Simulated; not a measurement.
# TiPtSn at 2 levels of theory: results, times and hardware

The system is a crystal of composition TiPtSn. A relaxation of cell and atoms at the r²SCAN level (3 atoms, 8×8×8 k mesh) took 49 s, on 1 thread of an Intel Xeon Platinum 8259CL (Cascade Lake). Every run below took under a minute.

Starting cell: 3 atoms, space group F-43m, edges of 4.379 Å, angles of 60°, 19.79 Å³ per atom. Relaxations of cell and atoms, run with an electronic-structure code. Settings: an 8×8×8 k mesh; no spin polarisation.
- PBE (plane waves to 420 eV with PAW): 22 s on 1 thread of an Arm Neoverse V2; relaxed volume 20.16 Å³/atom, gap 0.78 eV
- r²SCAN (plane waves to 500 eV with PAW): 49 s on 1 thread of an Intel Xeon Platinum 8259CL (Cascade Lake); relaxed volume 19.75 Å³/atom, gap 0.98 eV

No cost ratio is given, since the runs differ in hardware and settings.

The r²SCAN run was launched with `dft run input.yaml --threads 1 --pin off --max-ram 2560MiB --backend cpu --events-out ev --progress --plain --runs-dir out`.

Times are wall-clock times, each measured once on a host shared with other jobs, which makes it rough. The times of the program are those of a development build of December 2026. Gaps are read on the k mesh, which can miss the band edges. The results hold for the settings shown, and need not be converged.
